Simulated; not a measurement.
# The cost of calculations on W7

W7 has 7 atoms, and is taken here with a charge of +1 and with spin multiplicity 2. A run at the RPA@PBE/def2-TZVP level (280 basis functions) took 35 s, on 4 threads of an Intel Xeon Platinum 8375C (Ice Lake), building on an earlier run. Every run below took under five minutes.

Neighbour distances: W–W 2.40 to 4.05 Å. Single points, computed with an electronic-structure code. Settings: def2-TZVP (280 functions); unrestricted; no search from other starts; core potential; started from an earlier run. Each one ran with 4 threads of an Intel Xeon Platinum 8375C (Ice Lake).

| Method | Energy (hartree) | Correlation energy (hartree) | Wall time | Notes |
| --- | --- | --- | --- | --- |
| PBE-D4 | −469.81635 | – | 28 s | also forces |
| r²SCAN-D4 | −469.66923 | – | 96 s |  |
| HF | −464.14203 | – | 3.3 min |  |
| PBE0-D4 | −469.32741 | – | 41 s |  |
| r²SCANh-D4 | −469.46868 | – | 87 s |  |
| MP2 | −466.94174 | −2.80424 | 74 s | no frozen orbitals |
| RPA@PBE | −467.80796 | −3.95859 | 35 s | no frozen orbitals |

No ratio to PBE-D4 is drawn for the higher levels, since the runs differ in settings. Some correlated runs don't start from the lowest Hartree–Fock determinant. ⟨S²⟩ of the unrestricted determinant reaches 9.28, against 0.75 for a pure spin state.

The RPA@PBE run was launched with `dft run in.yaml --threads 4 --pin off --events-out ev --progress --plain --max-ram 4787MiB`.

Times are wall-clock times, each measured once on a host shared with other jobs, which makes it rough. The times of the program are those of a development build of December 2026. Unless noted, its times include a search for a lower state from other starts. Results belong to these settings; their convergence is not shown here.
